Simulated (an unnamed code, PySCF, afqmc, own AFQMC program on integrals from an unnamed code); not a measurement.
# What PBE cost for SiPH5

SiPH5 (SMILES [SiH3]P) has 7 atoms, and is taken here as neutral and with spin multiplicity 1.

Neighbour distances: Si–P 2.23 Å, P–H 1.38 Å, Si–H 1.46 Å. Single points, computed with the unnamed code. Settings: STO-3G (23 functions). Each one ran with 1 thread of an Arm Neoverse V1.

| Method | Energy (hartree) | Correlation energy (hartree) | Wall time | Notes |
| --- | --- | --- | --- | --- |
| BLYP | −626.53148 | – | 1.5 s |  |
| PBE | −626.27113 | – | 1.5 s |  |
| r²SCAN | −626.57547 | – | 3.6 s |  |
| HF | −625.42445 | – | 0.32 s |  |
| B3LYP | −626.63141 | – | 1.7 s |  |
| HSE06 | −626.35911 | – | 1.9 s |  |
| ωB97M-V | −626.65884 | – | 26 s |  |
| B2PLYP | −626.30405 | – | 1.8 s | 10 frozen orbitals |
| MP2 | −625.50054 | −0.07609 | 0.16 s | 10 frozen orbitals |
| RPA@PBE | −625.59361 | −0.18263 | 2.3 s | 10 frozen orbitals |
| CCSD(T) | −625.53594 | −0.11149 | 0.26 s | 10 frozen orbitals |
| CCSDT | −625.53618 | −0.11173 | 0.34 s | 10 frozen orbitals |
| CCSDT(Q) | −625.53621 | −0.11176 | 0.38 s | 10 frozen orbitals |
| CCSDTQ | −625.53622 | −0.11177 | 4.5 s | 10 frozen orbitals |
| full CI | −625.53622 | – | 14 s | 10 frozen orbitals |

With matching settings and hardware, B2PLYP took about 1.2 times as long as PBE, RPA@PBE about 1.5 times and full CI about 9.0 times. No ratio to PBE is drawn for some of the others, because of different settings or a very short run. CCSDTQ lies 0.28 millihartree below CCSD(T).

Another geometry was used too. Neighbour distances: Si–P 2.27 Å, P–H 1.43 Å, Si–H 1.49 to 1.50 Å. Single point, computed with afqmc (an in-house AFQMC program). Settings: def2-TZVP (104 functions); 14 correlated electrons; integrals made beforehand. AFQMC/HF (phaseless, with the HF trial state; statistical error 1.08 millihartree) result: energy −632.93433 hartree.

Neighbour distances at the start: Si–P 2.23 Å, P–H 1.38 Å, Si–H 1.46 Å. Geometry optimisations, computed with the unnamed code. Settings: def2-SVP (61 functions).

| Method | Energy (hartree) | Dipole (D) | Wall time | Hardware |
| --- | --- | --- | --- | --- |
| r²SCAN | −633.58376 | 0.90 | 11 s | 1 thread, Arm Neoverse V2 |
| PBE0 | −633.38234 | 0.87 | 7.5 s | 1 × NVIDIA H100 + 1 thread, AMD EPYC 7R13 (Zen 3) |

No ratio is drawn from the two times, since the runs differ in hardware and settings.

The geometry is the same as at the start just above. Single points, computed with PySCF 2.14.0. Settings: STO-3G (23 functions).

| Method | Energy (hartree) | Correlation energy (hartree) | HOMO–LUMO gap (eV) | Dipole (D) | Notes |
| --- | --- | --- | --- | --- | --- |
| PBE | −626.27113 | – | 8.26 | 0.75 |  |
| r²SCAN | −626.57548 | – | 8.92 | 0.74 |  |
| B3LYP | −626.63142 | – | 10.19 | 0.70 |  |
| B2PLYP | −626.30405 | – | – | – | 10 frozen orbitals |
| MP2 | −625.50054 | −0.07609 | – | – | 10 frozen orbitals |
| CISD | −625.52878 | −0.10433 | – | – | 10 frozen orbitals |
| CCSD(T) | −625.53594 | −0.11149 | – | – | 10 frozen orbitals |
| CCSDTQ | −625.53622 | −0.11177 | – | – | 10 frozen orbitals |

CCSDTQ lies 0.28 millihartree below CCSD(T).

The AFQMC/HF/def2-TZVP run was launched with `afqmc ham --method phaseless --trial hf --walkers 2600 --populations 20 --least-time 40 --time-step 0.005 --steps-per-block 20 --equilibration-blocks 112 --max-blocks 4000 --target-error 0.0011 --factor-cut 1e-05 --seed 6256 --taylor-order 6`.

Times are wall-clock times, each measured once on a host shared with other jobs, which makes it rough. Other jobs may have used the GPU too. The times of the unnamed code are those of a development build of December 2026. Unless noted, its times include a search for a lower state from other starts. Results belong to these settings; their convergence is not shown here.
